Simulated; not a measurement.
# Li2O at 2 levels of theory: results, times and hardware

The system is a periodic cell of composition Li2O. A run at the HSE06 level (96 atoms, 1×1×1 k mesh) needed 60 s, on one NVIDIA H100 GPU and 2 threads of an AMD EPYC 7R13 (Zen 3). Every run below took under five minutes.

Cell: 96 atoms, space group Fm-3m, edges of 9.160 Å, angles of 90°, 8.01 Å³ per atom. Single points with forces, populations and analysis of states, computed with an electronic-structure code. Settings: a 1×1×1 k mesh; no spin polarisation. Hardware for each run: one NVIDIA H100 GPU and 2 threads of an AMD EPYC 7R13 (Zen 3).
- r²SCAN (plane waves to 500 eV with PAW): 17 s; gap 5.75 eV
- HSE06 (plane waves to 420 eV with PAW): 60 s; gap 6.65 eV

No cost ratio is given, since the runs differ in settings.

The HSE06 run was launched with `dft run in.yaml --threads 2 --pin off --max-ram 30400MiB --runs-dir r --events-out ev --progress --plain --backend cuda --devices 0, --max-vram 18GiB`.

Each time is the wall time of a single run on a shared host, where other jobs can slow it. Other jobs may have used the GPU too. The times of the program are those of a development build of December 2026. Gaps are read on the k mesh, which can miss the band edges. Results belong to these settings; their convergence is not shown here.
